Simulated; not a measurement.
# GeSiHBr at 2 levels of theory: results, times and hardware

GeSiHBr (SMILES [Si]=[GeH][Br]) has 4 atoms, and is taken here as neutral and with spin multiplicity 3, which need not be its ground state. A run at the r²SCAN-D4/def2-SVP level (87 basis functions) took 6.0 s, on 1 thread of an Arm Neoverse V1. Every run below took under ten seconds.

Neighbour distances: Ge–Br 2.40 Å, Ge–Si 2.51 Å, Ge–H 1.77 Å. Single points, computed with an electronic-structure code. Settings: unrestricted. Hardware for each run: 1 thread of an Arm Neoverse V1.

| Method | Basis | Energy (hartree) | Wall time | Notes |
| --- | --- | --- | --- | --- |
| r²SCAN-D4 | def2-SVP (87 functions) | −4940.47997 | 6.0 s | no search from other starts |
| HF | STO-3G (46 functions) | −4882.49951 | 3.3 s |  |

No cost ratio is given, since the runs differ in settings.

The r²SCAN-D4/def2-SVP run was launched with `dft run input.yaml --threads 1 --pin off --max-ram 2610MiB --events-out events.jsonl --progress --plain --runs-dir runs`.

Times are wall-clock times, each measured once on a shared host, where other jobs can slow it. The times of the program are those of a development build of December 2026. Unless noted, its times include a search for a lower state from other starts. The results hold for the settings shown, and need not be converged.
